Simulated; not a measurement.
# How long does PBE0 take for VCl3?

VCl3 has 4 atoms, and is taken here with a charge of −1 and with spin multiplicity 4, which need not be its ground state. A run at the PBE0-D4/def2-TZVPD level (186 basis functions) needed 14 s, on 2 threads of an AMD EPYC 9R45 (Zen 5), building on an earlier run.

Neighbour distances: V–Cl 2.15 to 2.16 Å. Single points, run with an electronic-structure code. Settings: def2-TZVPD (186 functions); unrestricted; no search from other starts; started from an earlier run. Each one ran with 2 threads of an AMD EPYC 9R45 (Zen 5).

| Method | Energy (hartree) | Wall time |
| --- | --- | --- |
| PBE-D4 | −2324.12261 | 3.4 s |
| r²SCAN-D4 | −2324.79185 | 14 s |
| PBE0-D4 | −2324.24861 | 14 s |

No ratio to PBE-D4 is drawn for r²SCAN-D4 or PBE0-D4, because of a start from an earlier run. The highest filled level lies above zero in at least one run, where the extra charge is then held only by the finite basis.

The PBE0-D4 run was launched with `dft run in.yaml --threads 2 --pin off --events-out ev --progress --plain --max-ram 4352MiB`.

Times are wall-clock times, each measured once on a shared host, where other jobs can slow it. The program was a development build of December 2026, and later builds may differ in speed. The results hold for the settings shown, and need not be converged.
